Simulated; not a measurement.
Timings for C2H12NPSi2: HF and r²SCAN

C2H12NPSi2 (SMILES CN(C)[SiH2]P[SiH3]) has 18 atoms, and is taken here as neutral and with spin multiplicity 1. A run at the r²SCAN-D4/def2-SVP level (156 basis functions) needed 2.3 s, on 4 threads of an Arm Neoverse V2.

Neighbour distances include: Si–P 2.22 to 2.23 Å, Si–N 1.72 Å, C–N 1.44 Å, P–H 1.38 Å. Single points, computed with an electronic-structure code. Hardware for each run: 4 threads of an Arm Neoverse V2.

Method     Basis                     Energy (hartree)  Wall time  Notes
r²SCAN-D4  def2-SVP (156 functions)  −1057.98204       2.3 s      no search from other starts
HF         STO-3G (54 functions)     −1043.69847       0.22 s

No ratio is drawn from the two times, since the runs differ in settings.

The r²SCAN-D4/def2-SVP run was launched with:
    dft run input.yaml --threads 4 --pin off --max-ram 7830MiB --events-out events.jsonl --progress --plain --runs-dir runs

Each time is the wall time of a single run on a host shared with other jobs, which makes it rough. The program was a development build of December 2026, and later builds may differ in speed. Unless noted, its times include a search for a lower state from other starts. The results hold for the settings shown, and need not be converged.
